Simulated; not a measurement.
# C4H5N at 11 levels of theory: results, times and hardware

C4H5N (SMILES CC=C=C=N) has 10 atoms, and is taken here as neutral and with spin multiplicity 1. A run at the CCSD(T)/def2-TZVPP level (225 basis functions) took 2.5 min, on 2 threads of an Arm Neoverse V1. Every run below took under five minutes.

Neighbour distances: C–N 1.23 Å, C–C 1.27 to 1.49 Å, N–H 1.02 Å, C–H 1.09 to 1.10 Å. Single points, computed with an electronic-structure code. Hardware for each run: 2 threads of an Arm Neoverse V1.

| Method | Basis | Energy (hartree) | Correlation energy (hartree) | HOMO–LUMO gap (eV) | Dipole (D) | Wall time | Notes |
| --- | --- | --- | --- | --- | --- | --- | --- |
| LDA | def2-TZVPP (225 functions) | −208.28639 | – | 2.54 | – | 1.6 s |  |
| revPBE-D4 | def2-TZVPP (225 functions) | −210.14730 | – | 2.66 | – | 2.6 s |  |
| B97M-V | def2-TZVPP (225 functions) | −210.17646 | – | 3.16 | – | 12 s |  |
| r²SCAN-D4 | def2-TZVPP (225 functions) | −210.05426 | – | 2.95 | 2.67 | 6.0 s | also forces |
| HSE06-D4 | def2-TZVPP (225 functions) | −209.91266 | – | 3.95 | – | 3.9 s |  |
| PBE0-D4 | def2-TZVPP (225 functions) | −209.92442 | – | 4.73 | – | 3.3 s |  |
| r²SCAN0-D4 | def2-TZVPP (225 functions) | −210.02181 | – | 4.92 | – | 6.0 s |  |
| PBE-QIDH | def2-TZVPP (225 functions) | −209.87616 | – | – | – | 10 s | 5 frozen orbitals |
| MP2 | def2-QZVPP (435 functions) | −209.70986 | −0.88580 | – | – | 30 s | 5 frozen orbitals |
| RPA@PBE | def2-TZVPP (225 functions) | −210.10387 | −1.34037 | – | – | 7.0 s | 5 frozen orbitals |
| CCSD(T) | def2-TZVPP (225 functions) | −209.71798 | −0.90291 | – | – | 2.5 min | 5 frozen orbitals |

On like hardware and at like settings, PBE-QIDH/def2-TZVPP took about 6.1 times as long as LDA/def2-TZVPP, RPA@PBE/def2-TZVPP about 4.2 times and CCSD(T)/def2-TZVPP about 91 times. No ratio to LDA/def2-TZVPP is drawn for r²SCAN-D4/def2-TZVPP or MP2/def2-QZVPP, since the runs differ in settings.

The CCSD(T)/def2-TZVPP run was launched with `dft run in.yaml --threads 2 --pin off --events-out ev --progress --plain --max-ram 4352MiB`.

Times are wall-clock times, each measured once on a shared host, where other jobs can slow it. The program was a development build of December 2026, and later builds may differ in speed. Unless noted, its times include a search for a lower state from other starts. Results belong to these settings; their convergence is not shown here.
